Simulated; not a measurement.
Timings for TiPH3ClF3: HF and B3LYP

TiPH3ClF3 has 9 atoms, and is taken here as neutral and with spin multiplicity 1. A geometry optimisation at the B3LYP-D4/def2-SVP level (124 basis functions) finished in 2.8 min, on 4 threads of an Arm Neoverse N1. Every run below took under five minutes.

Neighbour distances at the start: Ti–P 2.43 Å, Ti–F 1.73 Å, Cl–H 1.34 Å, P–H 1.43 Å. No bond of normal length joins TiPH2F3 and HCl, which come within 2.62 Å. Geometry optimisation, run with an electronic-structure code. Settings: def2-SVP (124 functions). B3LYP-D4 took 2.8 min on 4 threads of an Arm Neoverse N1. Result: energy −1952.04480 hartree, dipole 0.38 D.

Neighbour distances at the start: Ti–P 2.44 Å, Ti–F 1.73 Å, Cl–H 1.32 Å, P–H 1.41 Å. No bond of normal length joins TiPH2F3 and HCl, which come within 2.63 Å. Geometry optimisation, run with an electronic-structure code. Settings: def2-SVP (124 functions). HF took 2.0 min on 2 threads of an Arm Neoverse V2. Result: energy −1948.29130 hartree, dipole 0.53 D.

The B3LYP-D4 run was launched with:
    dft run input.yaml --threads 4 --pin off --max-ram 5120MiB --backend cpu --events-out ev --progress --plain --runs-dir out

Each time is the wall time of a single run on a shared host, where other jobs can slow it. The program was a development build of December 2026, and later builds may differ in speed. Unless noted, its times include a search for a lower state from other starts. The results hold for the settings shown, and need not be converged.
